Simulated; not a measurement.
# The cost of calculations on B48N47O

The system is a supercell of composition B48N47O. A run at the HSE06 level (96 atoms, 1×1×1 shifted k mesh) took 18 s, on one NVIDIA GB200 GPU and 8 threads of an Arm Neoverse V2. Every run below took under a minute.

Cell: 96 atoms, edges of 7.623, 8.802 and 8.407 Å, angles of 90°, 5.88 Å³ per atom. Single point with forces, populations and analysis of states, computed with an electronic-structure code. Settings: plane waves to 420 eV with PAW; a 1×1×1 shifted k mesh; spin-polarised; symmetry off. HSE06 took 18 s on one NVIDIA GB200 GPU and 8 threads of an Arm Neoverse V2. Result: gap 2.21 eV, largest force 0.601 eV/Å, net moment 1.00 μB.

The forces show that the atoms are well away from equilibrium.

Starting cell: 96 atoms, edges of 7.623, 8.802 and 8.407 Å, angles of 90°, 5.88 Å³ per atom. Its atoms' positions may differ from those above. Relaxation of the atoms, computed with an electronic-structure code. Further output: populations. Settings: plane waves to 420 eV with PAW; a 1×1×1 shifted k mesh; spin-polarised; symmetry off. PBEsol took 7.8 s on one NVIDIA GB200 GPU and 8 threads of an Arm Neoverse V2. Result: gap 0.93 eV, net moment 1.00 μB.

The HSE06 run was launched with `dft run in.yaml --threads 8 --pin off --max-ram 118750MiB --runs-dir r --events-out ev --progress --plain --backend cuda --devices 0, --max-vram 170GiB`.

Each time is the wall time of a single run on a host shared with other jobs, which makes it rough. Other jobs may have used the GPU too. The times of the program are those of a development build of December 2026. With spin, its times can include a search for a lower state. Gaps lie between the cell's highest filled and lowest empty level on the k mesh. The 1×1×1 mesh is coarse, and a denser one would cost more. The results hold for the settings shown, and need not be converged.
